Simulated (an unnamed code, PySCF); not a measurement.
# How long does CCSD(T) take for C4H8BN?

C4H8BN (SMILES BN1C=CCC1) has 14 atoms, and is taken here as neutral and with spin multiplicity 1. A run at the CCSD(T)/def2-SVP level (124 basis functions) needed 23 s in the unnamed code, on 2 threads of an Intel Xeon at 2.7 GHz.

Neighbour distances include: C–N 1.40 to 1.49 Å, C–C 1.34 to 1.55 Å, B–N 1.40 Å, C–H 1.09 to 1.10 Å. Single points, run with the unnamed code. Each one ran with 2 threads of an Intel Xeon at 2.7 GHz.
- MP2 (def2-TZVPP, 298 functions; 6 frozen orbitals): 16 s; energy −236.31612 hartree, correlation energy −0.96369 hartree
- CCSD(T) (def2-SVP, 124 functions; 6 frozen orbitals): 23 s; energy −235.97624 hartree, correlation energy −0.88091 hartree

No ratio is drawn from the two times, since the runs differ in settings.

Another geometry was used too. Neighbour distances include: C–N 1.39 to 1.46 Å, B–N 1.43 Å, C–C 1.33 to 1.54 Å, C–H 1.06 to 1.16 Å. TDDFT calculation with polarisability, computed with PySCF 2.14.0 (with in-house routines). Settings: def2-SVPD (184 functions); density fitting; PBE0 (5 singlets and 2 triplets). Result: lowest singlet excitation 5.06 eV, HOMO–LUMO gap 5.69 eV.

Another geometry was used too. Neighbour distances include: C–N 1.39 to 1.47 Å, C–C 1.33 to 1.54 Å, B–N 1.39 Å, C–H 1.07 to 1.09 Å. Single point, computed with the unnamed code. Settings: def2-SVP (124 functions); no search from other starts. r²SCAN-D4 took 2.8 s on 2 threads of an Intel Xeon at 2.7 GHz. Result: energy −236.52240 hartree.

The CCSD(T)/def2-SVP run was launched with `dft run input.yaml --threads 2 --pin off --max-ram 4350MiB --events-out events.jsonl --progress --plain --runs-dir runs`.

Each time is the wall time of a single run on a shared host, where other jobs can slow it. The unnamed code was a development build of December 2026, and later builds may differ in speed. Unless noted, its times include a search for a lower state from other starts. The results hold for the settings shown, and need not be converged.
